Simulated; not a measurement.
# WH4 at 11 levels of theory: results, times and hardware

WH4 has 5 atoms, and is taken here as neutral and with spin multiplicity 9, which need not be its ground state. A run at the CCSDT(Q)/def2-SVP level (52 basis functions) needed 31 s, on 1 thread of an Arm Neoverse V2. Every run below took under a minute.

Neighbour distances: W–H 1.81 Å. Single points, run with an electronic-structure code. Settings: def2-SVP (52 functions); core potential. Hardware for each run: 1 thread of an Arm Neoverse V2.

| Method | Energy (hartree) | Correlation energy (hartree) | Wall time | Notes |
| --- | --- | --- | --- | --- |
| PBE | −68.96463 | – | 8.0 s | unrestricted |
| r²SCAN | −68.98159 | – | 16 s | unrestricted; also forces |
| HF | −68.27135 | – | 0.90 s | unrestricted |
| B3LYP | −68.95877 | – | 4.5 s | unrestricted |
| HSE06 | −68.92648 | – | 4.2 s | unrestricted |
| ωB97M-V | −68.80844 | – | 25 s | unrestricted; also forces |
| B2PLYP | −68.71119 | – | 6.5 s | 4 frozen orbitals; unrestricted |
| MP2 | −68.49906 | −0.23683 | 2.0 s | no frozen orbitals; restricted open-shell |
| RPA@PBE | −68.50633 | −0.25483 | 11 s | 4 frozen orbitals; unrestricted |
| CCSD(T) | −68.53031 | −0.25895 | 11 s | no frozen orbitals; unrestricted |
| CCSDT(Q) | −68.40604 | −0.13468 | 31 s | 4 frozen orbitals; unrestricted |

No ratio to PBE is drawn for the higher levels, because of different settings or searches for a lower state.

The CCSDT(Q) run was launched with `dft run in.yaml --threads 1 --pin off --events-out ev --progress --plain --max-ram 2393MiB`.

Times are wall-clock times, each measured once on a shared host, where other jobs can slow it. The times of the program are those of a development build of December 2026. Unless noted, its times include a search for a lower state from other starts. Results belong to these settings; their convergence is not shown here.
